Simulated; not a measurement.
# Timings for Cs2PbH4: PBEsol and r²SCAN

The system is a crystal of composition Cs2PbH4. A relaxation of cell and atoms at the r²SCAN+rVV10 level (7 atoms, 6×6×6 k mesh) finished in 1.8 min, on 4 threads of an Arm Neoverse V2. Every run below took under five minutes.

Starting cell: 7 atoms, space group Amm2, edges of 4.328, 10.213 and 10.213 Å, angles of 23.9°, 90° and 90°, 26.12 Å³ per atom. Relaxation of cell and atoms, computed with an electronic-structure code. Settings: plane waves to 500 eV with PAW; a 6×6×6 k mesh; no spin polarisation. r²SCAN+rVV10 took 1.8 min on 4 threads of an Arm Neoverse V2. Result: relaxed volume 26.28 Å³/atom, gap 1.15 eV.

Starting cell: 7 atoms, space group Amm2, edges of 4.535, 8.896 and 8.896 Å, angles of 29.5°, 90° and 90°, 25.26 Å³ per atom. Relaxation of cell and atoms, run with an electronic-structure code. Settings: plane waves to 420 eV with PAW; a 6×6×6 k mesh; no spin polarisation. PBEsol took 89 s on 4 threads of an Arm Neoverse V2. Result: relaxed volume 26.12 Å³/atom, gap 0.94 eV.

The r²SCAN+rVV10 run was launched with `dft run input.yaml --threads 4 --pin off --max-ram 4608MiB --backend cpu --events-out ev --progress --plain --runs-dir out`.

Times are wall-clock times, each measured once on a shared host, where other jobs can slow it. The times of the program are those of a development build of December 2026. Gaps are read on the k mesh, which can miss the band edges. The results hold for the settings shown, and need not be converged.
